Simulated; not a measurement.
# What PBE and B2PLYP cost for CF8S

CF8S has 10 atoms, and is taken here with a charge of +1 and with spin multiplicity 2. A run at the B2PLYP/def2-TZVPP level finished in 46 s, on 4 threads of an Intel Xeon at 2.5 GHz (Skylake/Cascade Lake).

Neighbour distances: S–F 1.51 to 1.56 Å, C–F 1.26 Å. No bond of normal length joins CF3 and SF5, which come within 2.58 Å. Single points, computed with an electronic-structure code. Settings: def2-TZVPP; unrestricted. Each run used 4 threads of an Intel Xeon at 2.5 GHz (Skylake/Cascade Lake).

| Method | Energy (hartree) | Wall time | Notes |
| --- | --- | --- | --- |
| LDA | −1228.25627 | 9.2 s |  |
| PBE-D4 | −1234.02367 | 12 s |  |
| r²SCAN-D4 | −1234.60535 | 26 s |  |
| B3LYP-D4 | −1234.95349 | 29 s |  |
| PBE0-D4 | −1234.02183 | 29 s |  |
| ωB97M-V | −1234.73374 | 57 s |  |
| B2PLYP | −1234.36013 | 46 s | 14 frozen orbitals |

No ratio to PBE-D4 is drawn for the higher levels, because of searches for a lower state.

The B2PLYP run was launched with `dft run input.yaml --threads 4 --pin off --max-ram 10240MiB --backend cpu --events-out ev --progress --plain --runs-dir out`.

Times are wall-clock times, each measured once on a shared host, where other jobs can slow it. The program was a development build of December 2026, and later builds may differ in speed. Unless noted, its times include a search for a lower state from other starts. Results belong to these settings; their convergence is not shown here.
